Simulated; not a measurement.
# Timings for B3: PBE, CCSD(T) and more

B3 has 3 atoms, and is taken here with a charge of +1 and with spin multiplicity 1. A run at the CCSD(T)/def2-TZVPP level (93 basis functions) took 0.70 s, on 4 threads of an AMD EPYC 9B14, building on an earlier run. Every run below took under ten seconds.

Neighbour distances: B–B 1.57 Å. Single points, run with an electronic-structure code. Settings: no search from other starts; started from an earlier run. Each one ran with 4 threads of an AMD EPYC 9B14.

| Method | Basis | Energy (hartree) | Correlation energy (hartree) | HOMO–LUMO gap (eV) | Wall time | Notes |
| --- | --- | --- | --- | --- | --- | --- |
| PBE-D4 | def2-TZVP (93 functions) | −73.82787 | – | 0.75 | 0.25 s |  |
| r²SCAN-D4 | def2-TZVP (93 functions) | −73.88791 | – | 1.10 | 0.45 s |  |
| HF | def2-TZVP (93 functions) | −73.44634 | – | 8.76 | 0.20 s |  |
| LC-ωPBE | def2-TZVP (93 functions) | −73.82385 | – | 7.79 | 0.35 s |  |
| r²SCANh-D4 | def2-TZVP (93 functions) | −73.88170 | – | 1.85 | 0.50 s |  |
| ωB97X-V | def2-TZVP (93 functions) | −73.90570 | – | 7.32 | 0.60 s |  |
| MP2 | def2-TZVP (93 functions) | −73.69872 | −0.25238 | – | 0.25 s | 3 frozen orbitals |
| RPA@PBE | def2-TZVP (93 functions) | −73.87530 | −0.45947 | – | 0.55 s | 3 frozen orbitals |
| CCSD(T) | def2-TZVPP (93 functions) | −73.74041 | −0.29407 | – | 0.70 s | 3 frozen orbitals |

No ratio to PBE-D4/def2-TZVP is drawn for the higher levels, because of different settings or a start from an earlier run. The T1 diagnostic reaches 0.046, so coupled cluster is less dependable here than usual.

The CCSD(T)/def2-TZVPP run was launched with `dft run in.yaml --threads 4 --pin off --events-out ev --progress --plain --max-ram 3916MiB`.

Each time is the wall time of a single run on a shared host, where other jobs can slow it. The program was a development build of December 2026, and later builds may differ in speed. The results hold for the settings shown, and need not be converged.
